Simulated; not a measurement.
# What PBE and CCSD(T) cost for CH2OS2

CH2OS2 has 6 atoms, and is taken here as neutral and with spin multiplicity 1. A run at the CCSD(T)/def2-TZVPP level (174 basis functions) took 41 s, on 2 threads of an Arm Neoverse V2. Every run below took under a minute.

Neighbour distances include: S–S 2.11 Å, S–O 1.45 Å, C–S 1.53 Å, S–H 1.34 Å. Single points, computed with an electronic-structure code. Settings: def2-TZVPP (174 functions). Each run used 2 threads of an Arm Neoverse V2.

| Method | Energy (hartree) | Correlation energy (hartree) | HOMO–LUMO gap (eV) | Wall time | Notes |
| --- | --- | --- | --- | --- | --- |
| PBE-D4 | −910.40522 | – | – | 1.8 s |  |
| r²SCAN-D4 | −910.74811 | – | – | 4.0 s |  |
| B3LYP-D4 | −910.89144 | – | – | 2.8 s |  |
| PBE0-D4 | −910.45020 | – | 5.49 | 2.8 s |  |
| ωB97M-V | −910.76320 | – | – | 8.0 s |  |
| CCSD(T) | −909.68468 | −0.83255 | – | 41 s | 12 frozen orbitals |

At the same numerical settings on the same kind of machine, r²SCAN-D4 took about 2.2 times as long as PBE-D4, ωB97M-V about 4.4 times and CCSD(T) about 23 times.

The CCSD(T) run was launched with `dft run in.yaml --threads 2 --pin off --events-out ev --progress --plain --max-ram 4352MiB`.

Times are wall-clock times, each measured once on a host shared with other jobs, which makes it rough. The times of the program are those of a development build of December 2026. Unless noted, its times include a search for a lower state from other starts. The results hold for the settings shown, and need not be converged.
